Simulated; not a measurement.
# What PBE and HSE06 cost for NbSi17N24

The system is a supercell of composition NbSi17N24. A run at the HSE06 level (42 atoms, 1×1×1 shifted k mesh) took 25 s, on 8 threads of an AMD EPYC 9R45 (Zen 5), building on an earlier run. Every run below took under a minute.

Cell: 42 atoms, edges of 7.663, 7.663 and 8.778 Å, angles of 90°, 90° and 120°, 10.63 Å³ per atom. Single points with forces, computed with an electronic-structure code. Settings: spin-polarised; total moment held. Hardware for each run: 8 threads of an AMD EPYC 9R45 (Zen 5).

| Method | Basis | k mesh | Gap (eV) | Largest force (eV/Å) | Net moment (μB) | Wall time | Notes |
| --- | --- | --- | --- | --- | --- | --- | --- |
| PBE | PAW (an earlier set), 420 eV | 2×2×2 shifted | 0.71 | 0.176 | 1.00 | 6.3 s | started from an earlier run; also populations, field gradients and analysis of states |
| r²SCAN | PAW (an earlier set), 500 eV | 1×1×1 shifted | 1.13 | 0.338 | 1.00 | 5.3 s |  |
| HSE06 | PAW (an earlier set), 420 eV | 1×1×1 shifted | 2.23 | 0.193 | 1.00 | 25 s | started from an earlier run; also populations, field gradients and analysis of states |

No ratio to PBE is drawn for r²SCAN or HSE06, since the runs differ in settings.

The HSE06 run was launched with `dft run input.yaml --threads 8 --pin off --max-ram 18841MiB --backend cpu --events-out ev --progress --plain --runs-dir out`.

Times are wall-clock times, each measured once on a shared host, where other jobs can slow it. The program was a development build of December 2026, and later builds may differ in speed. With spin, its times can include a search for a lower state. Gaps lie between the cell's highest filled and lowest empty level on the k mesh. The 1×1×1 mesh is coarse, and a denser one would cost more. Results belong to these settings; their convergence is not shown here.
